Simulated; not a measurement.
# What PBE and r²SCAN cost for Hf6F

The system is a crystal of composition Hf6F. A run at the r²SCAN level (7 atoms, 6×6×6 k mesh) finished in 26 s, on 1 thread of an Intel Xeon 6975P-C (Granite Rapids). Every run below took under five minutes.

Cell: 7 atoms, space group P-31m, edges of 5.620, 5.620 and 5.180 Å, angles of 90°, 90° and 120°, 20.25 Å³ per atom. Single points with forces and stress, run with an electronic-structure code. Settings: a 6×6×6 k mesh; no spin polarisation. Hardware for each run: 1 thread of an Intel Xeon 6975P-C (Granite Rapids).
- PBE (plane waves to 420 eV with PAW; also bands on a path, DOS, Bader charges, populations and fields on a grid): 2.0 min; no gap, pressure 0.0 GPa, largest force 0.001 eV/Å
- r²SCAN (plane waves to 500 eV with PAW): 26 s; no gap, pressure −1.9 GPa, largest force 0.168 eV/Å

No cost ratio is given, since the runs differ in settings.

The r²SCAN run was launched with `dft run input.yaml --threads 1 --pin off --max-ram 2560MiB --backend cpu --events-out ev --progress --plain --runs-dir out`.

Times are wall-clock times, each measured once on a host shared with other jobs, which makes it rough. The times of the program are those of a development build of December 2026. Results belong to these settings; their convergence is not shown here.
